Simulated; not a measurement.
# What HF and r²SCAN cost for LiZnSiO

LiZnSiO has 4 atoms, and is taken here with a charge of −1 and with spin multiplicity 3, which need not be its ground state. A run at the r²SCAN-D4/def2-SVPD level (93 basis functions) finished in 9.9 s, on 1 thread of an Arm Neoverse V1.

Neighbour distances include: Zn–Si 2.46 Å, Zn–O 2.34 Å, Si–O 1.71 Å, Li–Si 2.41 Å. Single points, run with an electronic-structure code. Settings: unrestricted. Hardware for each run: 1 thread of an Arm Neoverse V1.
- r²SCAN-D4 (def2-SVPD, 93 functions; no search from other starts): 9.9 s; energy −2151.18483 hartree
- HF (STO-3G, 37 functions): 13 s; energy −2124.19241 hartree

No ratio is drawn from the two times, since the runs differ in settings. ⟨S²⟩ of the unrestricted determinant reaches 3.64, against 2.00 for a pure spin state.

The r²SCAN-D4/def2-SVPD run was launched with `dft run input.yaml --threads 1 --pin off --max-ram 2610MiB --events-out events.jsonl --progress --plain --runs-dir runs`.

Each time is the wall time of a single run on a shared host, where other jobs can slow it. The program was a development build of December 2026, and later builds may differ in speed. Unless noted, its times include a search for a lower state from other starts. Results belong to these settings; their convergence is not shown here.
